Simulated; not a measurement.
# C6H7FS: results and run times by method

C6H7FS (SMILES FC1CC=CC=C1S) has 15 atoms, and is taken here as neutral and with spin multiplicity 1. A run at the CCSD(T)/def2-SVP level (151 basis functions) took 3.4 min, on 2 threads of an AMD EPYC (Zen 3).

Neighbour distances include: C–S 1.75 Å, C–F 1.38 Å, C–C 1.34 to 1.52 Å, S–H 1.35 Å. Single points, run with an electronic-structure code. Each one ran with 2 threads of an AMD EPYC (Zen 3).

| Method | Basis | Energy (hartree) | Correlation energy (hartree) | Wall time | Notes |
| --- | --- | --- | --- | --- | --- |
| MP2 | def2-TZVPP (357 functions) | −729.74238 | −1.38800 | 70 s | 12 frozen orbitals |
| CCSD(T) | def2-SVP (151 functions) | −729.05590 | −1.21681 | 3.4 min | 12 frozen orbitals |

No ratio is drawn from the two times, since the runs differ in settings.

Another geometry was used too. Neighbour distances include: C–S 1.76 Å, C–F 1.39 Å, C–C 1.33 to 1.53 Å, S–H 1.33 Å. Single point, computed with an electronic-structure code. Settings: def2-SVP (151 functions); no search from other starts. r²SCAN-D4 took 9.1 s on 2 threads of an AMD EPYC (Zen 3). Result: energy −730.27459 hartree, HOMO–LUMO gap 3.25 eV.

The CCSD(T)/def2-SVP run was launched with `dft run input.yaml --threads 2 --pin off --max-ram 5220MiB --events-out events.jsonl --progress --plain --runs-dir runs`.

Each time is the wall time of a single run on a shared host, where other jobs can slow it. The times of the program are those of a development build of December 2026. Unless noted, its times include a search for a lower state from other starts. Results belong to these settings; their convergence is not shown here.
